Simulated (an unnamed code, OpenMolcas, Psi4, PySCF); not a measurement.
# How long does CCSD(T) take for GaSiH4F?

GaSiH4F (SMILES [F][GaH][SiH3]) has 7 atoms, and is taken here as neutral and with spin multiplicity 3, which need not be its ground state. A run at the CCSD(T)/def2-SVP level (84 basis functions) took 69 s in the unnamed code, on 1 thread of an Arm Neoverse V1.

Neighbour distances: Ga–Si 2.41 Å, Ga–F 1.77 Å, Ga–H 1.56 Å, Si–H 1.49 Å. Single points, run with the unnamed code. Settings: def2-SVP (84 functions); unrestricted. Each run used 1 thread of an Arm Neoverse V1.

| Method | Energy (hartree) | Correlation energy (hartree) | Wall time | Notes |
| --- | --- | --- | --- | --- |
| BLYP | −2316.10214 | – | 11 s |  |
| PBE | −2315.51119 | – | 11 s |  |
| r²SCAN | −2315.97969 | – | 24 s |  |
| HF | −2313.40170 | – | 5.1 s |  |
| B3LYP | −2316.12258 | – | 15 s |  |
| HSE06 | −2315.56413 | – | 17 s |  |
| ωB97M-V | −2315.87293 | – | 2.6 min |  |
| PBE-QIDH | −2315.09257 | – | 19 s | 15 frozen orbitals |
| MP2 | −2313.89525 | −0.49355 | 5.4 s | 15 frozen orbitals |
| RPA@PBE | −2314.15882 | −0.82277 | 20 s | 15 frozen orbitals |
| CCSD(T) | −2313.93532 | −0.53361 | 69 s | 15 frozen orbitals |

No ratio to PBE is drawn for the higher levels, because of different settings or searches for a lower state. MP2 gives 92 % of the correlation energy of CCSD(T).

The geometry is the same as above. Single points, computed with Psi4 1.11. Settings: def2-SVP (84 functions); unrestricted.

| Method | Energy (hartree) | Correlation energy (hartree) | Dipole (D) | Hardware | Notes |
| --- | --- | --- | --- | --- | --- |
| PBE | −2315.51120 | – | 2.69 | 1 thread, Intel Xeon 6975P-C (Granite Rapids) | also forces |
| M06-L | −2315.98225 | – | 2.88 | 1 thread, Intel Xeon 6975P-C (Granite Rapids) | also forces |
| HF | −2313.40170 | – | 4.59 | 1 thread, Intel Xeon 6975P-C (Granite Rapids) |  |
| BHLYP | −2315.97457 | – | 3.78 | 1 thread, Intel Xeon 6975P-C (Granite Rapids) | also forces |
| DSD-PBEP86 | −2314.76528 | – | – | 1 thread, Intel Xeon 6975P-C (Granite Rapids) | 15 frozen orbitals; density fitting for correlation |
| MP2 | −2313.89525 | −0.49355 | – | 1 thread, Intel Xeon 6975P-C (Granite Rapids) | 15 frozen orbitals |
| MP3 | −2313.89820 | −0.49650 | – | 1 thread, Intel Xeon 6975P-C (Granite Rapids) | 15 frozen orbitals |
| CCSD(T) | −2313.93532 | −0.53361 | – | 1 thread, Intel Xeon Platinum 8488C (Sapphire Rapids) | 15 frozen orbitals |

MP2 gives 92 % of the correlation energy of CCSD(T).

The geometry is the same as above. Single points, computed with PySCF 2.14.0. Settings: def2-SVP (84 functions); unrestricted. Each one ran with 1 thread of an Arm Neoverse V1.

| Method | Energy (hartree) | Correlation energy (hartree) | Dipole (D) | Notes |
| --- | --- | --- | --- | --- |
| PBE | −2315.51119 | – | 2.69 |  |
| r²SCAN | −2315.97969 | – | 3.07 |  |
| B3LYP | −2316.12258 | – | 3.18 |  |
| CCSD(T) | −2313.93532 | −0.53361 | – | 15 frozen orbitals |

The geometry is the same as above. Single points, run with OpenMolcas 26.06. Settings: def2-SVP (84 functions). Each run used 1 thread of an Intel Xeon 6975P-C (Granite Rapids).

| Method | Energy (hartree) | Dipole (D) | Notes |
| --- | --- | --- | --- |
| PBE | −2315.51119 | 2.69 | unrestricted |
| r²SCAN | −2315.97963 | 3.07 | unrestricted |
| HF | −2313.40170 | 4.59 | unrestricted |
| PBE0 | −2315.57513 | 3.30 | unrestricted |
| CCSD(T) | −2313.93528 | – | 15 frozen orbitals; restricted open-shell |

The CCSD(T) (unnamed code) run was launched with `dft run input.yaml --threads 1 --pin off --max-ram 3480MiB --events-out events.jsonl --progress --plain --runs-dir runs`.

Each time is the wall time of a single run on a host shared with other jobs, which makes it rough. The times of the unnamed code are those of a development build of December 2026. Unless noted, its times include a search for a lower state from other starts. Results belong to these settings; their convergence is not shown here.
